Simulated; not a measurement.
How long does r²SCAN50 take for C2H7O3Sc?

C2H7O3Sc (SMILES C[O][Sc]([OH])[O]C) has 13 atoms, and is taken here as neutral and with spin multiplicity 3, which need not be its ground state. A run at the r²SCAN50/def2-mTZVPP level (178 basis functions) finished in 2.9 min, on 4 threads of an Arm Neoverse V2. Every run below took under five minutes.

Neighbour distances: Sc–O 1.87 to 1.88 Å, C–O 1.38 Å, O–H 0.95 Å, C–H 1.10 Å. Single point with forces, computed with an electronic-structure code. Settings: def2-mTZVPP (178 functions); unrestricted. r²SCAN50 took 2.9 min on 4 threads of an Arm Neoverse V2. Result: energy −1066.59639 hartree, dipole 6.58 D.

Another geometry was used too. Neighbour distances: Sc–O 1.79 to 1.81 Å, C–O 1.40 Å, O–H 0.96 Å, C–H 1.10 Å. Single point, computed with an electronic-structure code. Settings: def2-SVP (136 functions); unrestricted; no search from other starts. r²SCAN-D4 took 6.3 s on 2 threads of an Arm Neoverse V2. Result: energy −1066.28521 hartree.

The r²SCAN50/def2-mTZVPP run was launched with:
    dft run in.yaml --threads 4 --pin off --events-out ev --progress --plain --max-ram 11315MiB

Times are wall-clock times, each measured once on a shared host, where other jobs can slow it. The times of the program are those of a development build of December 2026. Unless noted, its times include a search for a lower state from other starts. Results belong to these settings; their convergence is not shown here.
